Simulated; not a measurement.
# CH7AlSiTe at 2 levels of theory: results, times and hardware

CH7AlSiTe has 11 atoms, and is taken here as neutral and with spin multiplicity 1. A run at the r²SCAN-D4/def2-SVP level (111 basis functions) needed 2.2 s, on 2 threads of an Arm Neoverse V2. Every run below took under ten seconds.

Neighbour distances include: Si–Te 2.58 Å, Al–Te 2.75 Å, C–Te 2.15 Å, Al–Si 2.63 Å. Single points, run with an electronic-structure code. Each run used 2 threads of an Arm Neoverse V2.
- r²SCAN-D4 (def2-SVP, 111 functions; no search from other starts; core potential): 2.2 s; energy −842.01989 hartree
- HF (STO-3G, 57 functions): 0.44 s; energy −7113.15796 hartree

No cost ratio is given, since the runs differ in settings.

The r²SCAN-D4/def2-SVP run was launched with `dft run input.yaml --threads 2 --pin off --max-ram 4350MiB --events-out events.jsonl --progress --plain --runs-dir runs`.

Each time is the wall time of a single run on a host shared with other jobs, which makes it rough. The times of the program are those of a development build of December 2026. Unless noted, its times include a search for a lower state from other starts. Results belong to these settings; their convergence is not shown here.
